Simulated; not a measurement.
# CoSi17N24 at 2 levels of theory: results, times and hardware

The system is a supercell of composition CoSi17N24 with a charge of −1 per cell. A run at the HSE06 level (42 atoms, 1×1×1 shifted k mesh) needed 66 s, on 7 threads of an Arm Neoverse V2. Every run below took under five minutes.

Starting cell: 42 atoms, edges of 7.625, 7.625 and 8.731 Å, angles of 90°, 90° and 120°, 10.47 Å³ per atom. Relaxation of the atoms, computed with an electronic-structure code. Further output: populations. Settings: plane waves to 420 eV with PAW; a 1×1×1 shifted k mesh; spin-polarised; symmetry off. PBEsol took 25 s on 7 threads of an Arm Neoverse V2. Result: gap 0.31 eV, net moment 4.00 μB.

Cell: 42 atoms, edges of 7.625, 7.625 and 8.731 Å, angles of 90°, 90° and 120°, 10.47 Å³ per atom. Its atoms' positions may differ from those above. Single point with forces, populations and analysis of states, computed with an electronic-structure code. Settings: plane waves to 420 eV with PAW; a 1×1×1 shifted k mesh; no spin polarisation; symmetry off. HSE06 took 66 s on 7 threads of an Arm Neoverse V2. Result: gap 2.55 eV, largest force 0.467 eV/Å.

The HSE06 run was launched with `dft run in.yaml --threads 7 --pin off --max-ram 13300MiB --runs-dir r --events-out ev --progress --plain`.

Times are wall-clock times, each measured once on a host shared with other jobs, which makes it rough. The program was a development build of December 2026, and later builds may differ in speed. With spin, its times can include a search for a lower state. Gaps lie between the cell's highest filled and lowest empty level on the k mesh. The 1×1×1 mesh is coarse, and a denser one would cost more. Results belong to these settings; their convergence is not shown here.
